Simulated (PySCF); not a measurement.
# How long does PBE0 take for C8H14O2Si2?

C8H14O2Si2 (SMILES C=CC[Si]1(O)CC[SiH](C#CC)O1) has 26 atoms, and is taken here as neutral and with spin multiplicity 1. An NMR calculation at the PBE0/pcSseg-1 level (288 basis functions) needed 2.0 min in PySCF, on 2 threads of an Intel Xeon Platinum 8175M (Skylake). Every run below took under five minutes.

Neighbour distances include: Si–O 1.66 to 1.68 Å, Si–C 1.82 to 1.89 Å, C–C 1.22 to 1.55 Å, Si–H 1.49 Å. NMR calculations, run with PySCF 2.14.0 (with in-house routines). Settings: pcSseg-1 (288 functions); density fitting. Hardware for each run: 2 threads of an Intel Xeon Platinum 8175M (Skylake).
- KT3: 2.1 min; mean C shielding 123.0 ppm, mean H shielding 28.71 ppm, HOMO–LUMO gap 5.12 eV
- PBE0 (also field gradients and fields on a grid): 2.0 min; mean C shielding 120.1 ppm, mean H shielding 28.64 ppm, HOMO–LUMO gap 7.13 eV

No cost ratio is given, since the runs differ in settings.

Each time is the wall time of a single run on a shared host, where other jobs can slow it. Results belong to these settings; their convergence is not shown here.
